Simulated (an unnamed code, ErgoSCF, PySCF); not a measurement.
PN at 6 levels of theory: results, times and hardware

PN (SMILES [N-]=[P]) has 2 atoms, and is taken here with a charge of −1 and with spin multiplicity 2. A run at the CCSD(T)/aug-cc-pVTZ level (96 basis functions) needed 70 s in PySCF, on 1 thread of an Arm Neoverse V1.

Neighbour distances: P–N 1.55 Å. Single points, computed with PySCF 2.14.0 (with in-house routines). Settings: unrestricted. Each one ran with 1 thread of an Arm Neoverse V1.

Method        Basis                        Energy (hartree)  Correlation energy (hartree)  Wall time  Notes
HF            aug-cc-pVTZ (96 functions)   −395.17194        –                             0.44 s     density fitting
ωB97X-D3(BJ)  ma-def2-TZVP (76 functions)  −396.12442        –                             1.4 s      density fitting
MP2           aug-cc-pVTZ (96 functions)   −395.52419        −0.35219                      2.3 s      6 frozen orbitals
CCSD(T)       aug-cc-pVTZ (96 functions)   −395.55611        −0.38411                      70 s       6 frozen orbitals

No ratio to HF/aug-cc-pVTZ is drawn for ωB97X-D3(BJ)/ma-def2-TZVP, MP2/aug-cc-pVTZ or CCSD(T)/aug-cc-pVTZ, since the runs differ in settings. MP2/aug-cc-pVTZ gives 92 % of the correlation energy of CCSD(T)/aug-cc-pVTZ. The T1 diagnostic reaches 0.048, so coupled cluster is less dependable here than usual.

Another geometry was used too. Neighbour distances: P–N 1.48 Å. Single point with forces, run with the unnamed code. Settings: def2-mTZVPP (51 functions); restricted open-shell; B97M-V. Result: energy −395.97593 hartree.

Another geometry was used too. Neighbour distances: P–N 1.49 Å. Single point, computed with ErgoSCF 3.8. Settings: 6-31++G** (40 functions); unrestricted; SVWN5. Result: energy −394.35578 hartree.

The B97M-V/def2-mTZVPP run was launched with:
    dft run in.yaml --threads 2 --pin off --events-out ev --progress --plain --max-ram 22528MiB --backend cpu

Times are wall-clock times, each measured once on a shared host, where other jobs can slow it. The results hold for the settings shown, and need not be converged.
